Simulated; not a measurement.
# Ir3Si: results and run times by method

The system is a crystal of composition Ir3Si. A relaxation of cell and atoms at the r²SCAN level (8 atoms, 10×10×10 k mesh) took 2.4 min, on 4 threads of an Arm Neoverse V1.

Starting cell: 8 atoms, space group I4/mcm, edges of 5.483 Å, angles of 122.4°, 122.4° and 85.9°, 14.00 Å³ per atom. Relaxations of cell and atoms, run with an electronic-structure code. Settings: a 10×10×10 k mesh; no spin polarisation.

| Method | Basis | Relaxed volume (Å³/atom) | Gap (eV) | Wall time | Hardware |
| --- | --- | --- | --- | --- | --- |
| PBE | PAW, 420 eV | 13.99 | none | 2.9 min | 1 thread, Arm Neoverse V1 |
| r²SCAN | PAW, 500 eV | 13.71 | none | 2.4 min | 4 threads, Arm Neoverse V1 |

No ratio is drawn from the two times, since the runs differ in hardware and settings.

The r²SCAN run was launched with `dft run input.yaml --threads 4 --pin off --max-ram 8192MiB --backend cpu --events-out ev --progress --plain --runs-dir out`.

Each time is the wall time of a single run on a host shared with other jobs, which makes it rough. The times of the program are those of a development build of December 2026. The results hold for the settings shown, and need not be converged.
